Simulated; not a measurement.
# Timings for BeIr2Si: PBE and r²SCAN

The system is a crystal of composition BeIr2Si. A relaxation of cell and atoms at the r²SCAN level (4 atoms, 14×14×14 k mesh) finished in 56 s, on 1 thread of an Arm Neoverse V2. Every run below took under a minute.

Starting cell: 4 atoms, space group Fm-3m, edges of 4.089 Å, angles of 60°, 12.08 Å³ per atom. Relaxations of cell and atoms, computed with an electronic-structure code. Settings: a 14×14×14 k mesh; no spin polarisation.
- PBE (plane waves to 420 eV with PAW): 30 s on 1 thread of an Intel Xeon Platinum 8259CL (Cascade Lake); relaxed volume 12.06 Å³/atom, no gap
- r²SCAN (plane waves to 500 eV with PAW): 56 s on 1 thread of an Arm Neoverse V2; relaxed volume 11.82 Å³/atom, no gap

No ratio is drawn from the two times, since the runs differ in hardware and settings.

The r²SCAN run was launched with `dft run input.yaml --threads 1 --pin off --max-ram 2560MiB --backend cpu --events-out ev --progress --plain --runs-dir out`.

Times are wall-clock times, each measured once on a shared host, where other jobs can slow it. The times of the program are those of a development build of December 2026. Results belong to these settings; their convergence is not shown here.
